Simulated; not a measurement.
# C4H9NOS at 3 levels of theory: results, times and hardware

C4H9NOS (SMILES NC1CC(S)CO1) has 16 atoms, and is taken here as neutral and with spin multiplicity 1. A run at the CCSD(T)/def2-SVP level (147 basis functions) needed 90 s, on 2 threads of an Intel Xeon at 2.5 GHz (Skylake/Cascade Lake).

Neighbour distances include: C–S 1.83 Å, C–O 1.41 to 1.45 Å, C–N 1.43 Å, C–C 1.53 to 1.55 Å. Single points, computed with an electronic-structure code. Hardware for each run: 2 threads of an Intel Xeon at 2.5 GHz (Skylake/Cascade Lake).
- MP2 (def2-TZVPP, 354 functions; 11 frozen orbitals): 41 s; energy −684.96688 hartree, correlation energy −1.30161 hartree
- CCSD(T) (def2-SVP, 147 functions; 11 frozen orbitals): 90 s; energy −684.34347 hartree, correlation energy −1.14333 hartree

No ratio is drawn from the two times, since the runs differ in settings.

Another geometry was used too. Neighbour distances include: C–S 1.82 Å, C–O 1.41 to 1.44 Å, C–N 1.43 Å, C–C 1.53 to 1.54 Å. Single point, computed with an electronic-structure code. Settings: def2-SVP (147 functions); no search from other starts. r²SCAN-D4 took 6.9 s on 2 threads of an Intel Xeon at 2.5 GHz (Skylake/Cascade Lake). Result: energy −685.47251 hartree, HOMO–LUMO gap 5.91 eV.

The CCSD(T)/def2-SVP run was launched with `dft run input.yaml --threads 2 --pin off --max-ram 5220MiB --events-out events.jsonl --progress --plain --runs-dir runs`.

Times are wall-clock times, each measured once on a host shared with other jobs, which makes it rough. The program was a development build of December 2026, and later builds may differ in speed. Unless noted, its times include a search for a lower state from other starts. The results hold for the settings shown, and need not be converged.
